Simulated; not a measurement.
# The cost of calculations on SiNH7O2

SiNH7O2 has 11 atoms, and is taken here as neutral and with spin multiplicity 1. A geometry optimisation at the B3LYP-D4/6-31G* level (78 basis functions) finished in 52 s, on 1 thread of an Arm Neoverse V1. Every run below took under a minute.

Neighbour distances at the start include: Si–O 1.66 Å, Si–N 1.78 Å, Si–H 1.49 Å, O–H 0.97 Å. No bond of normal length joins SiNH5O2 and H2, which come within 1.88 Å. Geometry optimisation, run with an electronic-structure code. Settings: 6-31G* (78 functions). B3LYP-D4 took 52 s on 1 thread of an Arm Neoverse V1. Result: energy −498.99396 hartree, dipole 1.46 D.

Neighbour distances at the start include: Si–O 1.68 Å, Si–N 1.79 Å, Si–H 1.49 Å, O–H 0.97 Å. No bond of normal length joins SiNH5O2 and H2, which come within 2.13 Å. Geometry optimisation, computed with an electronic-structure code. Settings: def2-SVP (95 functions). PBE took 30 s on 2 threads of an Arm Neoverse V1. Result: energy −498.34749 hartree, dipole 2.03 D.

The B3LYP-D4/6-31G* run was launched with `dft run input.yaml --threads 1 --pin off --max-ram 2048MiB --backend cpu --events-out ev --progress --plain --runs-dir out`.

Each time is the wall time of a single run on a host shared with other jobs, which makes it rough. The program was a development build of December 2026, and later builds may differ in speed. Unless noted, its times include a search for a lower state from other starts. The results hold for the settings shown, and need not be converged.
